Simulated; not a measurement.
# LiSiNH3: results and run times by method

LiSiNH3 (SMILES [Li][N][SiH3]) has 6 atoms, and is taken here as neutral and with spin multiplicity 2. A run at the CCSD(T)/def2-TZVPP level (134 basis functions) finished in 34 s, on 2 threads of an Arm Neoverse V1.

Neighbour distances: Si–N 1.70 Å, Li–N 1.74 Å, Si–H 1.50 Å. Single points, run with an electronic-structure code. Settings: def2-TZVPP (134 functions); unrestricted. Each one ran with 2 threads of an Arm Neoverse V1.
- PBE-D4: 7.5 s; energy −353.31116 hartree
- r²SCAN-D4: 17 s; energy −353.49466 hartree
- B3LYP-D4: 8.5 s; energy −353.59714 hartree
- PBE0-D4: 8.0 s; energy −353.34781 hartree
- ωB97M-V: 29 s; energy −353.49998 hartree
- CCSD(T) (6 frozen orbitals): 34 s; energy −352.98230 hartree, correlation energy −0.38933 hartree

No ratio to PBE-D4 is drawn for the higher levels, because of different settings or searches for a lower state.

The CCSD(T) run was launched with `dft run in.yaml --threads 2 --pin off --events-out ev --progress --plain --max-ram 4352MiB`.

Each time is the wall time of a single run on a host shared with other jobs, which makes it rough. The program was a development build of December 2026, and later builds may differ in speed. Unless noted, its times include a search for a lower state from other starts. Results belong to these settings; their convergence is not shown here.
